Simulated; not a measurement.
# Al37C3N36H9: results and run times by method

The system is a slab of composition Al37C3N36H9. A run at the HSE06-D3(BJ) level (85 atoms, 1×1×1 k mesh) needed 69 s, on 8 threads of an Arm Neoverse V2.

Cell: 85 atoms, edges of 9.336, 9.964 and 21.788 Å, angles of 90°. Single points, computed with an electronic-structure code. Settings: a 1×1×1 k mesh; no spin polarisation.

| Method | Basis | Gap (eV) | Largest force (eV/Å) | Wall time | Hardware | Notes |
| --- | --- | --- | --- | --- | --- | --- |
| PBE | PAW, 420 eV | 1.54 | 2.516 | 5.3 s | 8 threads, Arm Neoverse V2 | also forces |
| RPBE | PAW, 420 eV | 1.56 | 2.404 | 5.7 s | 8 threads, Arm Neoverse V2 | also forces |
| r²SCAN | PAW, 500 eV | 1.91 | 2.908 | 30 s | 8 threads, Arm Neoverse V2 | also forces |
| HSE06-D3(BJ) | PAW, 420 eV | 2.61 | – | 69 s | 8 threads, Arm Neoverse V2 |  |
| HSE06-D3(BJ) | PAW, 420 eV | 2.61 | – | 6.5 s | 1 × NVIDIA H100 + 4 threads, AMD EPYC 7R13 (Zen 3) |  |

No ratio to PBE is drawn for r²SCAN, HSE06-D3(BJ) (CPU) or HSE06-D3(BJ) (GPU), since the runs differ in hardware or settings. The gap is 1.07 eV wider with HSE06-D3(BJ) (CPU) than with PBE. The forces show that the atoms are well away from equilibrium.

The HSE06-D3(BJ) (CPU) run was launched with `dft run input.yaml --threads 8 --pin off --max-ram 15360MiB --backend cpu --events-out ev --progress --plain --runs-dir out`.

Times are wall-clock times, each measured once on a shared host, where other jobs can slow it. Other jobs may have used the GPU too. The program was a development build of December 2026, and later builds may differ in speed. Gaps lie between the cell's highest filled and lowest empty level on the k mesh. The results hold for the settings shown, and need not be converged.
